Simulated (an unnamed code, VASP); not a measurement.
# How long does r²SCAN take for Zr7Ge?

The system is a crystal of composition Zr7Ge. A relaxation of cell and atoms at the r²SCAN level (8 atoms, 6×6×6 k mesh) finished in 12 min in the unnamed code, on 2 threads of an Intel Xeon at 2.5 GHz (Skylake/Cascade Lake).

Starting cell: 8 atoms, space group P-43m, edges of 7.191 Å, angles of 90°, 46.49 Å³ per atom. Relaxation of cell and atoms, computed with the unnamed code. Settings: plane waves to 500 eV with PAW; a 6×6×6 k mesh; no spin polarisation. r²SCAN took 12 min on 2 threads of an Intel Xeon at 2.5 GHz (Skylake/Cascade Lake). Result: relaxed volume 31.87 Å³/atom, no gap.

Another cell: 8 atoms, space group P-43m, edges of 5.826 Å, angles of 90°, 24.72 Å³ per atom. Single point with forces and stress, run with VASP 6.6.1. Settings: plane waves to 500 eV with PAW (Ge_d, Zr_sv); a 3×3×3 k mesh; no spin polarisation; PBE. Result: no gap, pressure 0.2 GPa, largest force 0.089 eV/Å.

The r²SCAN run was launched with `dft run input.yaml --threads 2 --pin off --max-ram 5120MiB --backend cpu --events-out ev --progress --plain --runs-dir out`.

Times are wall-clock times, each measured once on a host shared with other jobs, which makes it rough. The unnamed code was a development build of December 2026, and later builds may differ in speed. The results hold for the settings shown, and need not be converged.
